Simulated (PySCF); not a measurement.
C8H14: results and run times by method

C8H14 (SMILES CC=CC=CCCC) has 22 atoms, and is taken here as neutral and with spin multiplicity 1. An NMR calculation at the ωB97X-D/6-31G* level (140 basis functions) took 19 s in PySCF, on 1 thread of an Arm Neoverse V2.

Neighbour distances: C–C 1.33 to 1.53 Å, C–H 1.08 to 1.10 Å. NMR calculation, computed with PySCF 2.14.0 (with in-house routines). Settings: 6-31G* (140 functions); density fitting. ωB97X-D took 19 s on 1 thread of an Arm Neoverse V2. Result: mean C shielding 123.8 ppm, mean H shielding 29.65 ppm, HOMO–LUMO gap 9.37 eV.

Another geometry was used too. Neighbour distances: C–C 1.34 to 1.54 Å, C–H 1.09 to 1.10 Å. NMR calculation, run with PySCF 2.14.0 (with in-house routines). Settings: cc-pVDZ (182 functions); density fitting. HCTH407 took 23 s on 1 thread of an Arm Neoverse V2. Result: mean C shielding 118.3 ppm, mean H shielding 28.70 ppm, HOMO–LUMO gap 3.91 eV.

Each time is the wall time of a single run on a shared host, where other jobs can slow it. Results belong to these settings; their convergence is not shown here.
